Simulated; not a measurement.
# The cost of calculations on C5H4ClFN2

C5H4ClFN2 (SMILES C=Cn1ncc(F)c1Cl) has 13 atoms, and is taken here as neutral and with spin multiplicity 1. A run at the r²SCAN-D4/def2-SVP level (150 basis functions) needed 2.4 s, on 4 threads of an Arm Neoverse V1. Every run below took under ten seconds.

Neighbour distances include: C–Cl 1.71 Å, C–F 1.33 Å, N–N 1.33 Å, C–N 1.32 to 1.39 Å. Single points, run with an electronic-structure code. Each one ran with 4 threads of an Arm Neoverse V1.
- r²SCAN-D4 (def2-SVP, 150 functions; no search from other starts): 2.4 s; energy −861.73780 hartree
- HF (STO-3G, 53 functions): 0.24 s; energy −849.36122 hartree

No ratio is drawn from the two times, since the runs differ in settings.

The r²SCAN-D4/def2-SVP run was launched with `dft run input.yaml --threads 4 --pin off --max-ram 7830MiB --events-out events.jsonl --progress --plain --runs-dir runs`.

Each time is the wall time of a single run on a shared host, where other jobs can slow it. The times of the program are those of a development build of December 2026. Unless noted, its times include a search for a lower state from other starts. The results hold for the settings shown, and need not be converged.
